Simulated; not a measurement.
# How long does CCSD(T) take for CH3AgNNa?

CH3AgNNa has 7 atoms, and is taken here as neutral and with spin multiplicity 1. A run at the CCSD(T)/def2-TZVP level (152 basis functions) finished in 96 s, on 2 threads of an Arm Neoverse V1. Every run below took under five minutes.

Neighbour distances include: Na–Ag 2.80 Å, Ag–N 2.13 Å, Na–N 2.19 Å, C–N 1.26 Å. Single points, run with an electronic-structure code. Settings: core potential. Each run used 2 threads of an Arm Neoverse V1.

| Method | Basis | Energy (hartree) | Correlation energy (hartree) | HOMO–LUMO gap (eV) | Dipole (D) | Wall time | Notes |
| --- | --- | --- | --- | --- | --- | --- | --- |
| PBE0 | def2-TZVPD (176 functions) | −403.74983 | – | 3.82 | 7.55 | 6.0 s | also forces |
| CCSD(T) | def2-TZVP (152 functions) | −403.11108 | −1.07793 | – | – | 96 s | 3 frozen orbitals |

No ratio is drawn from the two times, since the runs differ in settings.

Another geometry was used too. Neighbour distances include: Na–Ag 2.74 Å, Ag–N 1.97 Å, Na–N 2.24 Å, C–N 1.24 Å. Single point, computed with an electronic-structure code. Settings: def2-SVP (89 functions); no search from other starts; core potential. r²SCAN-D4 took 2.3 s on 2 threads of an Arm Neoverse V1. Result: energy −403.71318 hartree.

The CCSD(T)/def2-TZVP run was launched with `dft run input.yaml --threads 2 --pin off --max-ram 4350MiB --events-out events.jsonl --progress --plain --runs-dir runs`.

Times are wall-clock times, each measured once on a host shared with other jobs, which makes it rough. The times of the program are those of a development build of December 2026. Unless noted, its times include a search for a lower state from other starts. The results hold for the settings shown, and need not be converged.
